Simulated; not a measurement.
# How long does CCSD(T) take for C5H5GeNS?

C5H5GeNS (SMILES N#CC(=S)C#C[CH2][GeH3]) has 13 atoms, and is taken here as neutral and with spin multiplicity 1. A run at the CCSD(T)/def2-SVP level (159 basis functions) needed 57 s, on 4 threads of an Arm Neoverse V1. Every run below took under a minute.

Neighbour distances include: Ge–C 2.00 Å, C–S 1.66 Å, C–N 1.18 Å, C–C 1.23 to 1.44 Å. Single points, computed with an electronic-structure code. Hardware for each run: 4 threads of an Arm Neoverse V1.

| Method | Basis | Energy (hartree) | Correlation energy (hartree) | Wall time | Notes |
| --- | --- | --- | --- | --- | --- |
| MP2 | def2-TZVPP (346 functions) | −2720.97407 | −1.39559 | 15 s | 20 frozen orbitals |
| CCSD(T) | def2-SVP (159 functions) | −2720.15609 | −1.25476 | 57 s | 20 frozen orbitals |

No ratio is drawn from the two times, since the runs differ in settings.

Another geometry was used too. Neighbour distances include: Ge–C 1.99 Å, C–S 1.65 Å, C–N 1.15 Å, C–C 1.21 to 1.43 Å. Single point, run with an electronic-structure code. Settings: def2-SVP (159 functions); no search from other starts. r²SCAN-D4 took 2.3 s on 4 threads of an Arm Neoverse V1. Result: energy −2722.62179 hartree.

The CCSD(T)/def2-SVP run was launched with `dft run input.yaml --threads 4 --pin off --max-ram 7830MiB --events-out events.jsonl --progress --plain --runs-dir runs`.

Each time is the wall time of a single run on a shared host, where other jobs can slow it. The program was a development build of December 2026, and later builds may differ in speed. Unless noted, its times include a search for a lower state from other starts. Results belong to these settings; their convergence is not shown here.
